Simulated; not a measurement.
# What PBE and CCSD(T) cost for CHO2

CHO2 (SMILES [C-]#[O+].[OH-]) has 4 atoms, and is taken here with a charge of −1 and with spin multiplicity 1. A run at the CCSD(T)/def2-TZVPPD level (134 basis functions) took 10 s, on 2 threads of an Arm Neoverse V1. Every run below took under a minute.

Neighbour distances: C–O 1.22 Å, O–H 0.98 Å. No bond of normal length joins HO and CO, which come within 1.78 Å. Single points, run with an electronic-structure code. Settings: def2-TZVPPD (134 functions). Each run used 2 threads of an Arm Neoverse V1.
- PBE-D4: 0.85 s; energy −189.03028 hartree
- r²SCAN-D4: 1.6 s; energy −189.12529 hartree
- B3LYP-D4: 1.1 s; energy −189.22961 hartree
- PBE0-D4: 0.90 s; energy −189.01006 hartree, HOMO–LUMO gap 4.85 eV
- ωB97M-V: 3.0 s; energy −189.16947 hartree
- CCSD(T) (3 frozen orbitals): 10 s; energy −188.88678 hartree, correlation energy −0.68394 hartree

With matching settings and hardware, ωB97M-V took about 1.8 times as long as r²SCAN-D4, and CCSD(T) about 6.3 times. No ratio to r²SCAN-D4 is drawn for PBE0-D4, because of a very short run.

The CCSD(T) run was launched with `dft run in.yaml --threads 2 --pin off --events-out ev --progress --plain --max-ram 5222MiB`.

Each time is the wall time of a single run on a shared host, where other jobs can slow it. The times of the program are those of a development build of December 2026. Unless noted, its times include a search for a lower state from other starts. Results belong to these settings; their convergence is not shown here.
